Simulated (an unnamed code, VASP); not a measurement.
# Timings for PbSn2Se3: r²SCAN

The system is a crystal of composition PbSn2Se3. A relaxation of cell and atoms at the r²SCAN+rVV10 level (6 atoms, 6×6×4 k mesh) took 85 min in VASP, with 1 MPI rank on an AMD EPYC (Zen 5).

Starting cell: 6 atoms, space group P-6m2, edges of 4.944, 4.944 and 7.411 Å, angles of 90°, 90° and 120°, 26.15 Å³ per atom. Relaxation of cell and atoms, run with VASP 6.6.1. Settings: plane waves to 550 eV with PAW (Pb_d, Se, Sn_d); a 6×6×4 k mesh; no spin polarisation. r²SCAN+rVV10 took 85 min with 1 MPI rank on an AMD EPYC (Zen 5). Result: relaxed volume 27.45 Å³/atom, no gap.

The time of r²SCAN+rVV10 includes a first relaxation with PBE, which took 14 min.

Starting cell: 6 atoms, space group P-6m2, edges of 4.702, 4.702 and 8.788 Å, angles of 90°, 90° and 120°, 28.05 Å³ per atom. Relaxation of cell and atoms, computed with the unnamed code. Further output: fields on a grid. Settings: plane waves to 420 eV with PAW; a 6×6×4 k mesh; no spin polarisation; PBEsol. Result: relaxed volume 26.15 Å³/atom, no gap.

Each step of the r²SCAN+rVV10 run was launched with `mpirun -np 1 vasp_std > vasp.out`.

Times are wall-clock times, each measured once on a host shared with other jobs, which makes it rough. The unnamed code was a development build of December 2026. The results hold for the settings shown, and need not be converged.
